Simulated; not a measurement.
# C3H10B2Si at 3 levels of theory: results, times and hardware

C3H10B2Si (SMILES BC(=C)[SiH2]BC) has 16 atoms, and is taken here as neutral and with spin multiplicity 1. A run at the CCSD(T)/def2-SVP level (138 basis functions) needed 22 s, on 2 threads of an Intel Xeon at 2.7 GHz.

Neighbour distances include: Si–C 1.96 Å, B–Si 1.99 Å, C–C 1.35 Å, B–C 1.51 to 1.56 Å. Single points, run with an electronic-structure code. Each one ran with 2 threads of an Intel Xeon at 2.7 GHz.
- MP2 (def2-TZVPP, 337 functions; 10 frozen orbitals): 18 s; energy −458.55215 hartree, correlation energy −0.83455 hartree
- CCSD(T) (def2-SVP, 138 functions; 10 frozen orbitals): 22 s; energy −458.22715 hartree, correlation energy −0.79316 hartree

No ratio is drawn from the two times, since the runs differ in settings.

Another geometry was used too. Neighbour distances include: Si–C 1.93 Å, B–Si 1.96 Å, C–C 1.33 Å, B–C 1.52 to 1.57 Å. Single point, computed with an electronic-structure code. Settings: def2-SVP (138 functions); no search from other starts. r²SCAN-D4 took 3.0 s on 2 threads of an Intel Xeon at 2.7 GHz. Result: energy −459.08979 hartree.

The CCSD(T)/def2-SVP run was launched with `dft run input.yaml --threads 2 --pin off --max-ram 5220MiB --events-out events.jsonl --progress --plain --runs-dir runs`.

Times are wall-clock times, each measured once on a shared host, where other jobs can slow it. The times of the program are those of a development build of December 2026. Unless noted, its times include a search for a lower state from other starts. Results belong to these settings; their convergence is not shown here.
